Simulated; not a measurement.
# The cost of calculations on C2H6ClY

C2H6ClY has 10 atoms, and is taken here as neutral and with spin multiplicity 3, which need not be its ground state. A run at the CCSD(T)/def2-SVP level (107 basis functions) needed 69 s, on 2 threads of an Arm Neoverse V2.

Neighbour distances: Y–Cl 2.44 Å, Y–C 2.43 Å, C–H 1.10 Å. Single points, run with an electronic-structure code. Settings: unrestricted; core potential. Each one ran with 2 threads of an Arm Neoverse V2.
- MP2 (def2-TZVPP, 244 functions; 7 frozen orbitals): 47 s; energy −577.43297 hartree, correlation energy −0.78595 hartree
- CCSD(T) (def2-SVP, 107 functions; 7 frozen orbitals): 69 s; energy −577.05791 hartree, correlation energy −0.66669 hartree

No cost ratio is given, since the runs differ in settings. The T1 diagnostic reaches 0.055, so coupled cluster is less dependable here than usual.

Another geometry was used too. Neighbour distances: Y–Cl 2.47 Å, Y–C 2.32 Å, C–H 1.11 Å. Single point, computed with an electronic-structure code. Settings: def2-TZVPD (214 functions); unrestricted; core potential. PBE0 took 20 s on 2 threads of an Arm Neoverse V2. Result: energy −578.07783 hartree.

Another geometry was used too. Neighbour distances: Y–Cl 2.41 Å, Y–C 2.42 Å, C–H 1.09 Å. Single point, run with an electronic-structure code. Settings: def2-SVP (107 functions); unrestricted; no search from other starts; core potential. r²SCAN-D4 took 6.0 s on 2 threads of an Arm Neoverse V2. Result: energy −578.03918 hartree.

The CCSD(T)/def2-SVP run was launched with `dft run input.yaml --threads 2 --pin off --max-ram 5220MiB --events-out events.jsonl --progress --plain --runs-dir runs`.

Times are wall-clock times, each measured once on a host shared with other jobs, which makes it rough. The program was a development build of December 2026, and later builds may differ in speed. Unless noted, its times include a search for a lower state from other starts. The results hold for the settings shown, and need not be converged.
